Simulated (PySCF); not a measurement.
# C8H24O2Si3 at 2 levels of theory: results, times and hardware

C8H24O2Si3 (SMILES C[Si](C)(C)O[Si](C)(C)O[Si](C)(C)C) has 37 atoms, and is taken here as neutral and with spin multiplicity 1. An NMR calculation at the PBE0/pcSseg-1 level (362 basis functions) took 69 s in PySCF, on 2 threads of an AMD EPYC 9R45 (Zen 5). Every run below took under five minutes.

Neighbour distances: Si–O 1.66 to 1.67 Å, Si–C 1.86 to 1.88 Å, C–H 1.10 Å. NMR calculations, computed with PySCF 2.14.0 (with in-house routines). Settings: pcSseg-1 (362 functions); density fitting. Each run used 2 threads of an AMD EPYC 9R45 (Zen 5).

| Method | Mean C shielding (ppm) | Mean H shielding (ppm) | HOMO–LUMO gap (eV) | Wall time | Notes |
| --- | --- | --- | --- | --- | --- |
| PBE0 | 182.2 | 31.12 | 8.56 | 69 s | also fields on a grid |
| ωB97X-D | 182.2 | 31.23 | 12.17 | 73 s |  |

No ratio is drawn from the two times, since the runs differ in settings.

Each time is the wall time of a single run on a host shared with other jobs, which makes it rough. Results belong to these settings; their convergence is not shown here.
